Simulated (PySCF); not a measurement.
# C5H10Cl2: results and run times by method

C5H10Cl2 (SMILES CC(Cl)CC(C)Cl) has 17 atoms, and is taken here as neutral and with spin multiplicity 1. An NMR calculation at the PBE0/pcSseg-1 level (183 basis functions) took 22 s in PySCF, on 1 thread of an Arm Neoverse V1. Every run below took under a minute.

Neighbour distances: C–Cl 1.80 Å, C–C 1.52 to 1.53 Å, C–H 1.09 Å. NMR calculations, run with PySCF 2.14.0 (with in-house routines). Settings: density fitting. Each run used 1 thread of an Arm Neoverse V1.
- BHandHLYP (cc-pVDZ, 156 functions): 18 s; mean C shielding 153.2 ppm, mean H shielding 29.91 ppm, HOMO–LUMO gap 11.03 eV
- PBE0 (pcSseg-1, 183 functions): 22 s; mean C shielding 139.9 ppm, mean H shielding 29.64 ppm, HOMO–LUMO gap 8.56 eV

No cost ratio is given, since the runs differ in settings.

Times are wall-clock times, each measured once on a host shared with other jobs, which makes it rough. The results hold for the settings shown, and need not be converged.
